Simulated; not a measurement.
# What PBE and CCSD(T) cost for GaHBrCl3

GaHBrCl3 has 6 atoms, and is taken here as neutral and with spin multiplicity 1. A run at the CCSD(T)/def2-TZVPP level (236 basis functions) took 30 s, on 8 threads of an Intel Xeon 6975P-C (Granite Rapids). Every run below took under a minute.

Neighbour distances: Ga–Br 2.29 Å, Ga–Cl 2.13 to 2.67 Å, Cl–H 1.29 Å. The geometry need not be a minimum. Single points, computed with an electronic-structure code. Each one ran with 8 threads of an Intel Xeon 6975P-C (Granite Rapids).

| Method | Basis | Energy (hartree) | Correlation energy (hartree) | HOMO–LUMO gap (eV) | Wall time | Notes |
| --- | --- | --- | --- | --- | --- | --- |
| LDA | def2-TZVPP (236 functions) | −5869.38877 | – | – | 0.55 s |  |
| PBE-D4 | def2-TZVPP (236 functions) | −5879.19991 | – | – | 0.70 s |  |
| B97M-V | def2-TZVPP (236 functions) | −5879.24806 | – | – | 2.7 s |  |
| r²SCAN-D4 | def2-TZVPP (236 functions) | −5880.32659 | – | – | 1.5 s |  |
| HF | STO-3G (64 functions) | −5810.05610 | – | – | 0.15 s |  |
| B3LYP-D4 | def2-TZVPP (236 functions) | −5880.56916 | – | – | 1.4 s |  |
| PBE0-D4 | def2-TZVPP (236 functions) | −5879.44154 | – | 7.13 | 1.9 s |  |
| ωB97M-V | def2-TZVPP (236 functions) | −5880.12488 | – | – | 3.4 s |  |
| B2PLYP | def2-TZVPP (236 functions) | −5879.30047 | – | – | 2.6 s | 33 frozen orbitals |
| MP2 | def2-QZVPP (418 functions) | −5876.80101 | −1.69565 | – | 8.0 s | 33 frozen orbitals |
| RPA@PBE | def2-TZVPP (236 functions) | −5876.57229 | −1.67611 | – | 1.8 s | 33 frozen orbitals |
| CCSD(T) | def2-TZVPP (236 functions) | −5876.14002 | −1.16151 | – | 30 s | 33 frozen orbitals |

On like hardware and at like settings, B2PLYP/def2-TZVPP took about as long as B97M-V/def2-TZVPP, RPA@PBE/def2-TZVPP about 0.66 times as long and CCSD(T)/def2-TZVPP about 11 times as long. A ratio under one can come from fewer iterations or a quieter host. No ratio to B97M-V/def2-TZVPP is drawn for MP2/def2-QZVPP, since the runs differ in settings.

The CCSD(T)/def2-TZVPP run was launched with `dft run in.yaml --threads 8 --pin off --events-out ev --progress --plain --max-ram 19148MiB`.

Each time is the wall time of a single run on a shared host, where other jobs can slow it. The program was a development build of December 2026, and later builds may differ in speed. Unless noted, its times include a search for a lower state from other starts. The results hold for the settings shown, and need not be converged.
